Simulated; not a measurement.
# What PBE and RPA@PBE cost for Pb3Te3

Pb3Te3 has 6 atoms, and is taken here with a charge of +1 and with spin multiplicity 2. A run at the RPA@PBE/def2-TZVP level (300 basis functions) took 75 s, on 4 threads of an Intel Xeon at 2.7 GHz, building on an earlier run. Every run below took under five minutes.

Neighbour distances: Pb–Te 2.93 to 3.13 Å. Single points, run with an electronic-structure code. Settings: def2-TZVP (300 functions); unrestricted; no search from other starts; core potential; started from an earlier run. Each one ran with 4 threads of an Intel Xeon at 2.7 GHz.

| Method | Energy (hartree) | Correlation energy (hartree) | Wall time | Notes |
| --- | --- | --- | --- | --- |
| PBE-D4 | −1382.88427 | – | 16 s |  |
| r²SCAN-D4 | −1383.36445 | – | 35 s |  |
| HSE06-D4 | −1382.82109 | – | 74 s |  |
| PBE0-D4 | −1382.82574 | – | 77 s |  |
| MP2 | −1379.14609 | −2.57128 | 68 s | 24 frozen orbitals |
| RPA@PBE | −1379.63584 | −3.16557 | 75 s | 24 frozen orbitals |

No ratio to PBE-D4 is drawn for the higher levels, because of a start from an earlier run.

The RPA@PBE run was launched with `dft run in.yaml --threads 4 --pin off --events-out ev --progress --plain --max-ram 6963MiB`.

Times are wall-clock times, each measured once on a host shared with other jobs, which makes it rough. The program was a development build of December 2026, and later builds may differ in speed. The results hold for the settings shown, and need not be converged.
